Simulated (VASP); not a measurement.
# Timings for Mg2NiH4: PBE and r²SCAN

The system is a crystal of composition Mg2NiH4. A run at the r²SCAN level (14 atoms, 5×5×4 k mesh) finished in 7.6 min in VASP, with 1 MPI rank on an Intel Xeon (Emerald Rapids).

Cell: 14 atoms, space group C2/m, edges of 4.564, 4.564 and 6.602 Å, angles of 92.3°, 92.3° and 89.3°, 9.81 Å³ per atom. Single points with forces and stress, computed with VASP 6.6.1.

| Method | Basis | k mesh | Gap (eV) | Pressure (GPa) | Largest force (eV/Å) | Wall time | Hardware | Notes |
| --- | --- | --- | --- | --- | --- | --- | --- | --- |
| PBE | PAW (H, Mg, Ni), 600 eV | 4×4×4 | none | 2.2 | 1.700 | 5.6 min | 1 MPI rank, AMD EPYC 7R13 (Zen 3) | spin-polarised; also populations |
| r²SCAN | PAW (H, Mg, Ni), 660 eV | 5×5×4 | none | 0.0 | 1.639 | 7.6 min | 1 MPI rank, Intel Xeon (Emerald Rapids) | no spin polarisation |

No ratio is drawn from the two times, since the runs differ in hardware and settings. The forces show that the atoms are well away from equilibrium. The time of r²SCAN includes a first step with PBE, which took 2.4 min. A busy host probably lengthened the run of PBE.

Each step of the r²SCAN run was launched with `mpirun -np 1 vasp_std > vasp.out`.

Each time is the wall time of a single run on a host shared with other jobs, which makes it rough. Some runs may not have reached the lowest state. The results hold for the settings shown, and need not be converged.
